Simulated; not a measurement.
# Timings for MgSn2O5: PBE, HSE06 and more

The system is a crystal of composition MgSn2O5. A run at the HSE06 level (16 atoms, 4×4×2 k mesh) finished in 1.9 min, on one NVIDIA H100 GPU and 2 threads of an AMD EPYC 7R13 (Zen 3). Every run below took under five minutes.

Cell: 16 atoms, space group Cmcm, edges of 5.523, 5.523 and 10.214 Å, angles of 90°, 90° and 138.2°, 12.98 Å³ per atom. Single points with forces, stress and bands on a path, computed with an electronic-structure code. Settings: no spin polarisation. Each one ran with one NVIDIA H100 GPU and 2 threads of an AMD EPYC 7R13 (Zen 3).
- PBE (plane waves to 420 eV with PAW; 8×8×4 mesh; also fields on a grid): 20 s; gap 2.09 eV, pressure 6.2 GPa, largest force 0.334 eV/Å
- r²SCAN (plane waves to 500 eV with PAW; 8×8×4 mesh; also fields on a grid): 22 s; gap 2.63 eV, pressure 0.0 GPa, largest force 0.003 eV/Å
- HSE06 (plane waves to 420 eV with PAW; 4×4×2 mesh): 1.9 min; gap 3.63 eV, pressure −1.1 GPa, largest force 0.221 eV/Å
- PBE0 (plane waves to 420 eV with PAW; 4×4×2 mesh): 2.5 min; gap 4.35 eV, pressure −1.2 GPa, largest force 0.225 eV/Å

No ratio to PBE is drawn for r²SCAN, HSE06 or PBE0, since the runs differ in settings.

Starting cell: 16 atoms, space group Cmcm, edges of 5.603, 5.603 and 10.333 Å, angles of 90°, 90° and 138.3°, 13.49 Å³ per atom. Relaxation of cell and atoms, computed with an electronic-structure code. Settings: plane waves to 500 eV with PAW; a 6×6×2 k mesh; no spin polarisation. r²SCAN took 26 s on one NVIDIA H100 GPU and 2 threads of an AMD EPYC 7R13 (Zen 3). Result: relaxed volume 12.98 Å³/atom, gap 2.64 eV.

Times are wall-clock times, each measured once on a host shared with other jobs, which makes it rough. Other jobs may have used the GPU too. The program was a development build of December 2026, and later builds may differ in speed. Gaps are read on the k mesh, which can miss the band edges. Results belong to these settings; their convergence is not shown here.
